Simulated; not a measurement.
# What r²SCAN and CCSD(T) cost for C2H5KOSn

C2H5KOSn has 10 atoms, and is taken here as neutral and with spin multiplicity 1. A run at the CCSD(T)/def2-SVP level (117 basis functions) needed 27 s, on 2 threads of an Arm Neoverse V1. Every run below took under a minute.

Neighbour distances include: K–Sn 3.45 Å, Sn–C 2.43 Å, K–O 2.49 Å, K–C 3.29 Å. Single points, computed with an electronic-structure code. Settings: core potential. Hardware for each run: 2 threads of an Arm Neoverse V1.

| Method | Basis | Energy (hartree) | Correlation energy (hartree) | HOMO–LUMO gap (eV) | Dipole (D) | Wall time | Notes |
| --- | --- | --- | --- | --- | --- | --- | --- |
| PBE0 | def2-TZVPD (251 functions) | −968.41110 | – | 4.04 | 8.16 | 15 s | also forces |
| MP2 | def2-TZVPP (246 functions) | −967.15860 | −1.06667 | – | – | 9.6 s | 12 frozen orbitals |
| CCSD(T) | def2-SVP (117 functions) | −966.51741 | −0.68743 | – | – | 27 s | 12 frozen orbitals |

No ratio to PBE0/def2-TZVPD is drawn for MP2/def2-TZVPP or CCSD(T)/def2-SVP, since the runs differ in settings.

Another geometry was used too. Neighbour distances include: K–Sn 3.30 Å, Sn–C 2.37 Å, K–O 2.19 Å, K–C 3.02 Å. Single point, run with an electronic-structure code. Settings: def2-SVP (117 functions); no search from other starts; core potential. r²SCAN-D4 took 3.9 s on 2 threads of an Arm Neoverse V1. Result: energy −968.44212 hartree.

The CCSD(T)/def2-SVP run was launched with `dft run input.yaml --threads 2 --pin off --max-ram 4350MiB --events-out events.jsonl --progress --plain --runs-dir runs`.

Times are wall-clock times, each measured once on a shared host, where other jobs can slow it. The program was a development build of December 2026, and later builds may differ in speed. Unless noted, its times include a search for a lower state from other starts. Results belong to these settings; their convergence is not shown here.
